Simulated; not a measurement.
# AuPHOF3: results and run times by method

AuPHOF3 has 7 atoms, and is taken here as neutral and with spin multiplicity 1. A run at the CCSD(T)/def2-SVP level (111 basis functions) finished in 33 s, on 2 threads of an Arm Neoverse V1.

Neighbour distances: Au–O 2.28 Å, P–F 1.55 Å, P–O 1.46 Å, Au–H 1.55 Å. Single points, run with an electronic-structure code. Settings: core potential. Each one ran with 2 threads of an Arm Neoverse V1.

| Method | Basis | Energy (hartree) | Correlation energy (hartree) | HOMO–LUMO gap (eV) | Dipole (D) | Wall time | Notes |
| --- | --- | --- | --- | --- | --- | --- | --- |
| PBE0 | def2-TZVPD (255 functions) | −852.28908 | – | 5.36 | 4.90 | 13 s | also forces |
| MP2 | def2-TZVPP (236 functions) | −851.40127 | −1.77280 | – | – | 6.6 s | 9 frozen orbitals |
| CCSD(T) | def2-SVP (111 functions) | −850.22046 | −1.24823 | – | – | 33 s | 9 frozen orbitals |

No ratio to PBE0/def2-TZVPD is drawn for MP2/def2-TZVPP or CCSD(T)/def2-SVP, since the runs differ in settings.

The CCSD(T)/def2-SVP run was launched with `dft run input.yaml --threads 2 --pin off --max-ram 5220MiB --events-out events.jsonl --progress --plain --runs-dir runs`.

Each time is the wall time of a single run on a host shared with other jobs, which makes it rough. The program was a development build of December 2026, and later builds may differ in speed. Unless noted, its times include a search for a lower state from other starts. The results hold for the settings shown, and need not be converged.
